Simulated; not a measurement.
The cost of calculations on C4H4BF2N

C4H4BF2N (SMILES C=C(C#N)CB(F)F) has 12 atoms, and is taken here as neutral and with spin multiplicity 1. A run at the r²SCAN-D4/def2-SVP level (132 basis functions) needed 1.4 s, on 4 threads of an Arm Neoverse V2. Every run below took under ten seconds.

Neighbour distances include: B–F 1.31 to 1.32 Å, C–N 1.15 Å, C–C 1.33 to 1.51 Å, B–C 1.59 Å. Single points, run with an electronic-structure code. Each run used 4 threads of an Arm Neoverse V2.

Method     Basis                     Energy (hartree)  Wall time  Notes
r²SCAN-D4  def2-SVP (132 functions)  −433.65862        1.4 s      no search from other starts
HF         STO-3G (44 functions)     −426.21365        0.14 s

No ratio is drawn from the two times, since the runs differ in settings.

The r²SCAN-D4/def2-SVP run was launched with:
    dft run input.yaml --threads 4 --pin off --max-ram 7830MiB --events-out events.jsonl --progress --plain --runs-dir runs

Times are wall-clock times, each measured once on a host shared with other jobs, which makes it rough. The times of the program are those of a development build of December 2026. Unless noted, its times include a search for a lower state from other starts. Results belong to these settings; their convergence is not shown here.
